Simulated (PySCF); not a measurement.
# CH2Cl2: results and run times by method

CH2Cl2 (SMILES ClCCl) has 5 atoms, and is taken here as neutral and with spin multiplicity 3, which need not be its ground state. A run at the CCSDT/STO-3G level (25 basis functions) finished in 3.3 s in PySCF, on 1 thread of an Arm Neoverse V2. Every run below took under a minute.

Neighbour distances: C–Cl 1.76 Å, C–H 1.09 Å. Single points, run with PySCF 2.14.0. Settings: STO-3G (25 functions); unrestricted. Hardware for each run: 1 thread of an Arm Neoverse V2.

| Method | Energy (hartree) | Correlation energy (hartree) | Dipole (D) | Wall time | Notes |
| --- | --- | --- | --- | --- | --- |
| r²SCAN | −948.87397 | – | 1.91 | 9.0 s |  |
| B3LYP | −948.88923 | – | 1.86 | 6.0 s |  |
| M06-2X | −948.91677 | – | 1.96 | 11 s |  |
| PBE0 | −948.58891 | – | 1.93 | 5.7 s |  |
| B2PLYP | −948.48272 | – | – | 7.2 s | 11 frozen orbitals |
| MP2 | −947.43181 | −0.06689 | – | 0.70 s | 11 frozen orbitals |
| CISD | −947.46488 | −0.09997 | – | 0.70 s | 11 frozen orbitals |
| CCSD(T) | −947.48060 | −0.11569 | – | 0.89 s | 11 frozen orbitals |
| CCSDT | −947.48340 | −0.11848 | – | 3.3 s | 11 frozen orbitals |

At the same numerical settings on the same kind of machine, PBE0 took about 0.63 times as long as r²SCAN, B2PLYP about 0.80 times and CCSDT about 0.37 times. A ratio under one can come from fewer iterations or a quieter host. No ratio to r²SCAN is drawn for MP2, CISD or CCSD(T), because of a very short run. CCSDT lies 2.80 millihartree below CCSD(T).

The CCSDT run was launched with `OMP_NUM_THREADS=1 python calc.py`.

Times are wall-clock times, each measured once on a host shared with other jobs, which makes it rough. Results belong to these settings; their convergence is not shown here.
